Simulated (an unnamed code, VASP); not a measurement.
How long does HSE06 take for Tl2S?

The system is a crystal of composition Tl2S. A run at the HSE06 level (3 atoms, 6×6×4 k mesh) needed 3.2 min in the unnamed code, on 2 threads of an Arm Neoverse N1.

Cell: 3 atoms, space group P-3m1, edges of 4.170, 4.170 and 5.958 Å, angles of 90°, 90° and 120°, 29.91 Å³ per atom. Single points with forces and stress, run with the unnamed code. Settings: no spin polarisation.

Method  Basis        k mesh   Gap (eV)  Pressure (GPa)  Largest force (eV/Å)  Wall time  Hardware                    Notes
PBE     PAW, 420 eV  12×12×4  none      1.9             0.029                 9.2 s      2 threads, Arm Neoverse N1  also bands on a path
r²SCAN  PAW, 500 eV  6×6×4    none      1.0             0.012                 4.6 s      4 threads, Arm Neoverse N1  also fields on a grid
HSE06   PAW, 420 eV  6×6×4    none      1.3             0.083                 3.2 min    2 threads, Arm Neoverse N1  also bands on a path
PBE0    PAW, 420 eV  6×6×4    none      1.3             0.082                 3.5 min    2 threads, Arm Neoverse N1

No ratio to PBE is drawn for r²SCAN, HSE06 or PBE0, since the runs differ in hardware or settings.

Starting cell: 3 atoms, space group P-3m1, edges of 3.960, 3.960 and 6.336 Å, angles of 90°, 90° and 120°, 28.68 Å³ per atom. Relaxations of cell and atoms, run with VASP 6.6.1. Settings: no spin polarisation.

Method  Basis                  k mesh  Relaxed volume (Å³/atom)  Gap (eV)
PBE     PAW (S, Tl_d), 500 eV  5×5×3   34.17                     0.38
r²SCAN  PAW (S, Tl_d), 550 eV  7×7×4   32.49                     0.34

The HSE06 run was launched with:
    dft run input.yaml --threads 2 --pin off --max-ram 2211MiB --backend cpu --events-out ev --progress --plain --runs-dir out

Each time is the wall time of a single run on a host shared with other jobs, which makes it rough. The unnamed code was a development build of December 2026, and later builds may differ in speed. Gaps are read on the k mesh, which can miss the band edges. The results hold for the settings shown, and need not be converged.
